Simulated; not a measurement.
# C4H3F3O at 2 levels of theory: results, times and hardware

C4H3F3O (SMILES FC(F)(F)C1=COC1) has 11 atoms, and is taken here as neutral and with spin multiplicity 1. A run at the r²SCAN-D4/def2-SVP level (127 basis functions) took 2.9 s, on 2 threads of an Intel Xeon at 2.7 GHz.

Neighbour distances: C–F 1.34 to 1.35 Å, C–O 1.36 to 1.44 Å, C–C 1.34 to 1.51 Å, C–H 1.07 to 1.09 Å. Single points, run with an electronic-structure code. Each run used 2 threads of an Intel Xeon at 2.7 GHz.
- r²SCAN-D4 (def2-SVP, 127 functions; no search from other starts): 2.9 s; energy −528.26862 hartree
- HF (STO-3G, 43 functions): 0.47 s; energy −519.25536 hartree

No cost ratio is given, since the runs differ in settings.

The r²SCAN-D4/def2-SVP run was launched with `dft run input.yaml --threads 2 --pin off --max-ram 4350MiB --events-out events.jsonl --progress --plain --runs-dir runs`.

Times are wall-clock times, each measured once on a shared host, where other jobs can slow it. The times of the program are those of a development build of December 2026. Unless noted, its times include a search for a lower state from other starts. The results hold for the settings shown, and need not be converged.
